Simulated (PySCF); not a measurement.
# C6H9ClO: results and run times by method

C6H9ClO (SMILES CC=C(CC)C(=O)Cl) has 17 atoms, and is taken here as neutral and with spin multiplicity 1. A TDDFT calculation at the PBE0/def2-SVPD level (242 basis functions) took 46 s in PySCF, on 1 thread of an Arm Neoverse V2. Every run below took under a minute.

Neighbour distances: C–Cl 1.78 Å, C–O 1.19 Å, C–C 1.34 to 1.53 Å, C–H 1.08 to 1.09 Å. TDDFT calculations with polarisability, computed with PySCF 2.14.0 (with in-house routines). Settings: density fitting. Hardware for each run: 1 thread of an Arm Neoverse V2.
- BP86 (cc-pVDZ, 161 functions; 3 singlets and 5 triplets; continuum solvent, chloroform): 24 s; lowest singlet excitation 4.19 eV, HOMO–LUMO gap 3.95 eV
- LC-ωPBE (def2-SVPD, 242 functions; 6 singlets and 5 triplets; Tamm–Dancoff; continuum solvent, benzene): 45 s; lowest singlet excitation 4.86 eV, HOMO–LUMO gap 10.72 eV
- PBE0 (def2-SVPD, 242 functions; 6 singlets and 2 triplets): 46 s; lowest singlet excitation 4.50 eV, HOMO–LUMO gap 5.98 eV

No ratio to BP86/cc-pVDZ is drawn for LC-ωPBE/def2-SVPD or PBE0/def2-SVPD, since the runs differ in settings.

Times are wall-clock times, each measured once on a host shared with other jobs, which makes it rough. Results belong to these settings; their convergence is not shown here.
